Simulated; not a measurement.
# WSeCl4 at 3 levels of theory: results, times and hardware

WSeCl4 has 6 atoms, and is taken here as neutral and with spin multiplicity 3, which need not be its ground state. A run at the PBE0-D4/def2-TZVP level (236 basis functions) finished in 94 s, on 4 threads of an Arm Neoverse V2. Every run below took under five minutes.

Neighbour distances: W–Se 2.22 Å, W–Cl 2.30 Å. Single points, computed with an electronic-structure code. Settings: def2-TZVP (236 functions); unrestricted; no search from other starts; core potential. Hardware for each run: 4 threads of an Arm Neoverse V2.
- PBE-D4 (started from an earlier run): 24 s; energy −4308.64401 hartree
- r²SCAN-D4 (started from an earlier run): 65 s; energy −4309.60259 hartree
- PBE0-D4: 94 s; energy −4308.79001 hartree

No ratio to PBE-D4 is drawn for r²SCAN-D4 or PBE0-D4, because of different settings or a start from an earlier run.

The PBE0-D4 run was launched with `dft run in.yaml --threads 4 --pin off --events-out ev --progress --plain --max-ram 4787MiB`.

Each time is the wall time of a single run on a host shared with other jobs, which makes it rough. The program was a development build of December 2026, and later builds may differ in speed. The results hold for the settings shown, and need not be converged.
